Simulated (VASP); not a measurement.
# The cost of calculations on Be2ZnO3

The system is a crystal of composition Be2ZnO3. A run at the r²SCAN level (12 atoms, 6×6×6 k mesh) took 4.6 min in VASP, with 4 MPI ranks on an Intel Xeon Platinum 8488C (Sapphire Rapids). Every run below took under ten minutes.

Cell: 12 atoms, space group Cmc2_1, edges of 5.036, 5.036 and 4.637 Å, angles of 90°, 90° and 59.8°, 8.47 Å³ per atom. Single points with forces and stress, run with VASP 6.6.1. Settings: plane waves to 520 eV with PAW (Be, O, Zn); a 6×6×6 k mesh; no spin polarisation.

| Method | Gap (eV) | Pressure (GPa) | Largest force (eV/Å) | Wall time | Hardware | Notes |
| --- | --- | --- | --- | --- | --- | --- |
| PBE | 3.71 | 0.0 | 0.004 | 5.3 min | 1 MPI rank, Intel Xeon 6975P-C (Granite Rapids) | also bands on a path |
| r²SCAN | 4.30 | −5.3 | 0.179 | 4.6 min | 4 MPI ranks, Intel Xeon Platinum 8488C (Sapphire Rapids) |  |

No cost ratio is given, since the runs differ in hardware and settings. The gap is 0.59 eV wider with r²SCAN than with PBE.

The r²SCAN run was launched with `mpirun -np 4 vasp_std > vasp.out`.

Each time is the wall time of a single run on a host shared with other jobs, which makes it rough. Gaps are read on the k mesh, which can miss the band edges. Results belong to these settings; their convergence is not shown here.
